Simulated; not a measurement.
# Timings for C2H8B2Cl2: HF and r²SCAN

C2H8B2Cl2 (SMILES CBC.ClBCl) has 14 atoms, and is taken here as neutral and with spin multiplicity 1. A run at the r²SCAN-D4/def2-SVP level (132 basis functions) finished in 3.3 s, on 2 threads of an Arm Neoverse V1. Every run below took under ten seconds.

Neighbour distances: B–Cl 1.70 Å, B–C 1.57 Å, C–H 1.09 Å, B–H 1.17 Å. No bond of normal length joins C2H7B and BHCl2, which come within 3.07 Å. Single points, run with an electronic-structure code. Each run used 2 threads of an Arm Neoverse V1.

| Method | Basis | Energy (hartree) | HOMO–LUMO gap (eV) | Wall time | Notes |
| --- | --- | --- | --- | --- | --- |
| r²SCAN-D4 | def2-SVP (132 functions) | −1050.66117 | 5.47 | 3.3 s | no search from other starts |
| HF | STO-3G (46 functions) | −1037.44006 | – | 0.26 s |  |

No cost ratio is given, since the runs differ in settings.

The r²SCAN-D4/def2-SVP run was launched with `dft run input.yaml --threads 2 --pin off --max-ram 6090MiB --events-out events.jsonl --progress --plain --runs-dir runs`.

Each time is the wall time of a single run on a shared host, where other jobs can slow it. The program was a development build of December 2026, and later builds may differ in speed. Unless noted, its times include a search for a lower state from other starts. The results hold for the settings shown, and need not be converged.
